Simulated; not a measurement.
# Ca7F16: results and run times by method

The system is a supercell of composition Ca7F16. A run at the HSE06 level (23 atoms, 1×1×1 shifted k mesh) needed 10 s, on one NVIDIA H100 GPU and 2 threads of an AMD EPYC 7R13 (Zen 3), building on an earlier run. Every run below took under a minute.

Cell: 23 atoms, edges of 7.795 Å, angles of 60°, 14.56 Å³ per atom. Single points with forces, run with an electronic-structure code. Settings: a 1×1×1 shifted k mesh; no spin polarisation. Each run used one NVIDIA H100 GPU and 2 threads of an AMD EPYC 7R13 (Zen 3).
- LDA (plane waves to 420 eV with PAW): 1.6 s; gap 0.08 eV, largest force 0.256 eV/Å
- PBE (plane waves to 550 eV with PAW): 1.4 s; gap 0.09 eV, largest force 0.005 eV/Å
- r²SCAN (plane waves to 500 eV with PAW): 3.7 s; gap 0.14 eV, largest force 0.092 eV/Å
- HSE06 (plane waves to 420 eV with PAW; started from an earlier run; also populations and analysis of states): 10 s; gap 0.58 eV, largest force 0.069 eV/Å

No ratio to PBE is drawn for r²SCAN or HSE06, since the runs differ in settings. The gap is 0.50 eV wider with HSE06 than with LDA. At one k point in this cell, the results of HSE06 may be off.

Times are wall-clock times, each measured once on a host shared with other jobs, which makes it rough. Other jobs may have used the GPU too. The program was a development build of December 2026, and later builds may differ in speed. Gaps lie between the cell's highest filled and lowest empty level on the k mesh. The 1×1×1 mesh is coarse, and a denser one would cost more. The results hold for the settings shown, and need not be converged.
